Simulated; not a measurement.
# C2H7F2NSi2 at 3 levels of theory: results, times and hardware

C2H7F2NSi2 (SMILES F[SiH](F)[SiH2]N1CC1) has 14 atoms, and is taken here as neutral and with spin multiplicity 1. A run at the CCSD(T)/def2-SVP level (141 basis functions) took 24 s, on 4 threads of an Arm Neoverse V2. Every run below took under a minute.

Neighbour distances include: Si–Si 2.35 Å, Si–F 1.63 Å, Si–N 1.74 Å, C–N 1.45 Å. Single points, run with an electronic-structure code. Hardware for each run: 4 threads of an Arm Neoverse V2.
- MP2 (def2-TZVPP, 337 functions; 15 frozen orbitals): 7.5 s; energy −912.54930 hartree, correlation energy −1.27489 hartree
- CCSD(T) (def2-SVP, 141 functions; 15 frozen orbitals): 24 s; energy −911.73037 hartree, correlation energy −1.08174 hartree

No cost ratio is given, since the runs differ in settings.

Another geometry was used too. Neighbour distances include: Si–Si 2.28 Å, Si–F 1.61 Å, Si–N 1.72 Å, C–N 1.43 Å. Single point, run with an electronic-structure code. Settings: def2-SVP (141 functions); no search from other starts. r²SCAN-D4 took 1.8 s on 4 threads of an Arm Neoverse V2. Result: energy −913.26778 hartree.

The CCSD(T)/def2-SVP run was launched with `dft run input.yaml --threads 4 --pin off --max-ram 7830MiB --events-out events.jsonl --progress --plain --runs-dir runs`.

Each time is the wall time of a single run on a shared host, where other jobs can slow it. The program was a development build of December 2026, and later builds may differ in speed. Unless noted, its times include a search for a lower state from other starts. The results hold for the settings shown, and need not be converged.
